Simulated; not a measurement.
# InGa3P4: results and run times by method

The system is a crystal of composition InGa3P4. A run at the HSE06 level (8 atoms, 4×4×4 k mesh) finished in 2.0 min, on 4 threads of an Arm Neoverse V1.

Cell: 8 atoms, space group P-43m, edges of 5.566 Å, angles of 90°, 21.56 Å³ per atom. Single points with forces and stress, computed with an electronic-structure code. Settings: no spin polarisation.
- PBE (plane waves to 420 eV with PAW; 6×6×6 mesh; also bands on a path and fields on a grid): 13 s on 4 threads of an Arm Neoverse V1; gap 1.20 eV, pressure 2.2 GPa, largest force 0.002 eV/Å
- r²SCAN (plane waves to 500 eV with PAW; 4×4×4 mesh): 7.3 s on 2 threads of an Arm Neoverse V2; gap 1.60 eV, pressure 0.0 GPa, largest force 0.000 eV/Å
- HSE06 (plane waves to 420 eV with PAW; 4×4×4 mesh; also bands on a path): 2.0 min on 4 threads of an Arm Neoverse V1; gap 2.04 eV, pressure 0.4 GPa, largest force 0.054 eV/Å
- PBE0 (plane waves to 420 eV with PAW; 4×4×4 mesh; also bands on a path): 1.9 min on 4 threads of an Arm Neoverse V1; gap 2.67 eV, pressure 0.1 GPa, largest force 0.057 eV/Å

No ratio to PBE is drawn for r²SCAN, HSE06 or PBE0, since the runs differ in hardware or settings.

Starting cell: 8 atoms, space group P-43m, edges of 5.620 Å, angles of 90°, 22.19 Å³ per atom. Relaxation of cell and atoms, computed with an electronic-structure code. Settings: plane waves to 500 eV with PAW; a 4×4×4 k mesh; no spin polarisation. r²SCAN took 22 s on 4 threads of an Arm Neoverse V1. Result: relaxed volume 21.56 Å³/atom, gap 1.60 eV.

The HSE06 run was launched with `dft run input.yaml --threads 4 --pin off --max-ram 6451MiB --backend cpu --events-out ev --progress --plain --runs-dir out`.

Times are wall-clock times, each measured once on a host shared with other jobs, which makes it rough. The times of the program are those of a development build of December 2026. Gaps are read on the k mesh, which can miss the band edges. Results belong to these settings; their convergence is not shown here.
